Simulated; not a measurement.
# CuSe2 at 3 levels of theory: results, times and hardware

CuSe2 has 3 atoms, and is taken here as neutral and with spin multiplicity 2. A run at the PBE0-D4/def2-TZVP level (141 basis functions) took 6.0 s, on 4 threads of an Arm Neoverse V1, building on an earlier run. Every run below took under ten seconds.

Neighbour distances: Se–Se 2.18 Å, Cu–Se 2.26 Å. Single points, computed with an electronic-structure code. Settings: def2-TZVP (141 functions); unrestricted; no search from other starts; started from an earlier run. Each run used 4 threads of an Arm Neoverse V1.
- PBE-D4: 3.2 s; energy −6442.71051 hartree
- r²SCAN-D4: 8.5 s; energy −6443.62473 hartree
- PBE0-D4: 6.0 s; energy −6442.85076 hartree

No ratio to PBE-D4 is drawn for r²SCAN-D4 or PBE0-D4, because of a start from an earlier run.

The PBE0-D4 run was launched with `dft run in.yaml --threads 4 --pin off --events-out ev --progress --plain --max-ram 3916MiB`.

Times are wall-clock times, each measured once on a shared host, where other jobs can slow it. The times of the program are those of a development build of December 2026. The results hold for the settings shown, and need not be converged.
